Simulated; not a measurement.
# Si10SbO24 at 2 levels of theory: results, times and hardware

The system is a supercell of composition Si10SbO24 with a charge of −2 per cell. A run at the HSE06 level (35 atoms, 1×1×1 shifted k mesh) took 17 s, on one NVIDIA H100 GPU and 4 threads of an AMD EPYC 7R13 (Zen 3). Every run below took under a minute.

Cell: 35 atoms, edges of 9.902, 9.902 and 5.443 Å, angles of 90°, 90° and 120°, 13.20 Å³ per atom. Single points with forces, populations and analysis of states, computed with an electronic-structure code. Settings: a 1×1×1 shifted k mesh; spin-polarised; symmetry off.

| Method | Basis | Gap (eV) | Largest force (eV/Å) | Net moment (μB) | Wall time | Hardware |
| --- | --- | --- | --- | --- | --- | --- |
| r²SCAN | PAW, 500 eV | 0.72 | 0.621 | 1.00 | 35 s | 4 threads, AMD EPYC 7R13 (Zen 3) |
| HSE06 | PAW, 420 eV | 1.87 | 1.047 | 1.00 | 17 s | 1 × NVIDIA H100 + 4 threads, AMD EPYC 7R13 (Zen 3) |

No cost ratio is given, since the runs differ in hardware and settings. At one k point in this cell, the results of HSE06 may be off. The forces show that the atoms are well away from equilibrium.

The HSE06 run was launched with `dft run in.yaml --threads 4 --pin off --max-ram 42750MiB --runs-dir r --events-out ev --progress --plain --backend cuda --devices 0, --max-vram 37GiB`.

Times are wall-clock times, each measured once on a shared host, where other jobs can slow it. Other jobs may have used the GPU too. The times of the program are those of a development build of December 2026. With spin, its times can include a search for a lower state. Gaps lie between the cell's highest filled and lowest empty level on the k mesh. The 1×1×1 mesh is coarse, and a denser one would cost more. Results belong to these settings; their convergence is not shown here.
